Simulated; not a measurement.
# How long does r²SCAN take for AgPH2S?

AgPH2S has 5 atoms, and is taken here as neutral and with spin multiplicity 1. A run at the r²SCAN-D4/def2-SVP level (77 basis functions) finished in 3.9 s, on 1 thread of an Arm Neoverse V1. Every run below took under ten seconds.

Neighbour distances: Ag–S 2.41 Å, P–S 1.90 Å, Ag–H 1.60 Å. Single points, computed with an electronic-structure code. Hardware for each run: 1 thread of an Arm Neoverse V1.

| Method | Basis | Energy (hartree) | Wall time | Notes |
| --- | --- | --- | --- | --- |
| r²SCAN-D4 | def2-SVP (77 functions) | −887.37218 | 3.9 s | no search from other starts; core potential |
| HF | STO-3G (47 functions) | −5877.69583 | 2.0 s |  |

No ratio is drawn from the two times, since the runs differ in settings.

The r²SCAN-D4/def2-SVP run was launched with `dft run input.yaml --threads 1 --pin off --max-ram 2610MiB --events-out events.jsonl --progress --plain --runs-dir runs`.

Each time is the wall time of a single run on a shared host, where other jobs can slow it. The program was a development build of December 2026, and later builds may differ in speed. Unless noted, its times include a search for a lower state from other starts. The results hold for the settings shown, and need not be converged.
